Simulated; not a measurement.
# GeSiH2F at 2 levels of theory: results, times and hardware

GeSiH2F (SMILES [F][Ge]=[SiH2]) has 5 atoms, and is taken here as neutral and with spin multiplicity 2. A run at the r²SCAN-D4/def2-SVP level (74 basis functions) needed 1.5 s, on 1 thread of an Intel Xeon 6975P-C (Granite Rapids). Every run below took under ten seconds.

Neighbour distances: Ge–Si 2.35 Å, Ge–F 1.85 Å, Si–H 1.47 to 1.48 Å. Single points, run with an electronic-structure code. Settings: unrestricted. Each one ran with 1 thread of an Intel Xeon 6975P-C (Granite Rapids).
- r²SCAN-D4 (def2-SVP, 74 functions; no search from other starts): 1.5 s; energy −2467.00336 hartree
- HF (STO-3G, 34 functions): 0.34 s; energy −2436.45531 hartree

No cost ratio is given, since the runs differ in settings.

The r²SCAN-D4/def2-SVP run was launched with `dft run input.yaml --threads 1 --pin off --max-ram 2610MiB --events-out events.jsonl --progress --plain --runs-dir runs`.

Each time is the wall time of a single run on a shared host, where other jobs can slow it. The program was a development build of December 2026, and later builds may differ in speed. Unless noted, its times include a search for a lower state from other starts. Results belong to these settings; their convergence is not shown here.
